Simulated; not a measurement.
# How long does B3LYP take for AlSiNH6O?

AlSiNH6O has 10 atoms, and is taken here with a charge of +1 and with spin multiplicity 2. A run at the B3LYP-D3(BJ)/def2-TZVPP level (230 basis functions) needed 18 s, on 2 threads of an Arm Neoverse V1. Every run below took under a minute.

Neighbour distances include: Al–Si 2.47 Å, Si–N 1.74 Å, Al–O 1.70 Å, Si–H 1.49 Å. Single point with forces, computed with an electronic-structure code. Settings: ANO-RCC-VTZP (212 functions); unrestricted. wPBEh took 23 s on 2 threads of an Arm Neoverse V1. Result: energy −666.14210 hartree.

Another geometry was used too. Neighbour distances include: Al–Si 2.28 Å, Si–N 1.60 Å, Al–O 1.57 Å, Si–H 1.37 Å. The geometry need not be a minimum. Single point with forces, computed with an electronic-structure code. Settings: def2-TZVPP (230 functions); restricted open-shell; scalar-relativistic. B3LYP-D3(BJ) took 18 s on 2 threads of an Arm Neoverse V1. Result: energy −666.35482 hartree.

The B3LYP-D3(BJ)/def2-TZVPP run was launched with `dft run in.yaml --threads 2 --pin off --events-out ev --progress --plain --max-ram 4352MiB`.

Times are wall-clock times, each measured once on a shared host, where other jobs can slow it. The program was a development build of December 2026, and later builds may differ in speed. Unless noted, its times include a search for a lower state from other starts. Results belong to these settings; their convergence is not shown here.
